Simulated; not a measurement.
# MoGe: results and run times by method

MoGe has 2 atoms, and is taken here with a charge of +1 and with spin multiplicity 4, which need not be its ground state. A run at the CCSDT(Q)/def2-SVP level (63 basis functions) took 2.3 min, on 1 thread of an Arm Neoverse V2.

Neighbour distances: Mo–Ge 2.46 Å. Single points, run with an electronic-structure code. Settings: unrestricted; core potential.

| Method | Basis | Energy (hartree) | Correlation energy (hartree) | Wall time | Hardware | Notes |
| --- | --- | --- | --- | --- | --- | --- |
| BLYP | def2-SVP (63 functions) | −2144.59066 | – | 21 s | 1 thread, Arm Neoverse V2 |  |
| PBE | def2-SVP (63 functions) | −2144.25655 | – | 25 s | 1 thread, Arm Neoverse V2 |  |
| r²SCAN | def2-SVP (63 functions) | −2144.57236 | – | 1.8 min | 1 thread, Arm Neoverse V2 |  |
| HF | def2-SVP (63 functions) | −2142.37537 | – | 9.0 s | 1 thread, Arm Neoverse V2 |  |
| B3LYP | def2-SVP (63 functions) | −2144.61258 | – | 25 s | 1 thread, Arm Neoverse V2 |  |
| PBE0 | def2-SVP (63 functions) | −2144.27545 | – | 26 s | 1 thread, Arm Neoverse V2 |  |
| ωB97M-V | def2-SVP (63 functions) | −2144.34195 | – | 2.0 min | 1 thread, Arm Neoverse V2 |  |
| B2PLYP | def2-SVP (63 functions) | −2143.94055 | – | 26 s | 1 thread, Arm Neoverse V2 | 18 frozen orbitals |
| RPA@PBE | def2-SVP (63 functions) | −2142.59074 | −0.30997 | 21 s | 1 thread, Arm Neoverse V2 | 18 frozen orbitals |
| CCSD(T) | def2-SVP (63 functions) | −2142.51694 | −0.14157 | 60 s | 1 thread, Arm Neoverse V2 | 18 frozen orbitals |
| CCSD(T) | def2-TZVPP (104 functions) | −2142.84329 | −0.18108 | 18 s | 1 × NVIDIA H100 + 2 threads, AMD EPYC 7R13 (Zen 3) | 18 frozen orbitals; also forces |
| CCSDT(Q) | def2-SVP (63 functions) | −2142.52153 | −0.14616 | 2.3 min | 1 thread, Arm Neoverse V2 | 18 frozen orbitals |

No ratio to PBE/def2-SVP is drawn for the higher levels, because of different hardware or settings or searches for a lower state. ⟨S²⟩ of the unrestricted determinant reaches 5.50, against 3.75 for a pure spin state. CCSDT(Q)/def2-SVP lies 4.59 millihartree below CCSD(T)/def2-SVP. The T1 diagnostic reaches 0.098, so coupled cluster is less dependable here than usual.

The CCSDT(Q)/def2-SVP run was launched with `dft run in.yaml --threads 1 --pin off --events-out ev --progress --plain --max-ram 2393MiB`.

Times are wall-clock times, each measured once on a host shared with other jobs, which makes it rough. Other jobs may have used the GPU too. The program was a development build of December 2026, and later builds may differ in speed. Unless noted, its times include a search for a lower state from other starts. The results hold for the settings shown, and need not be converged.
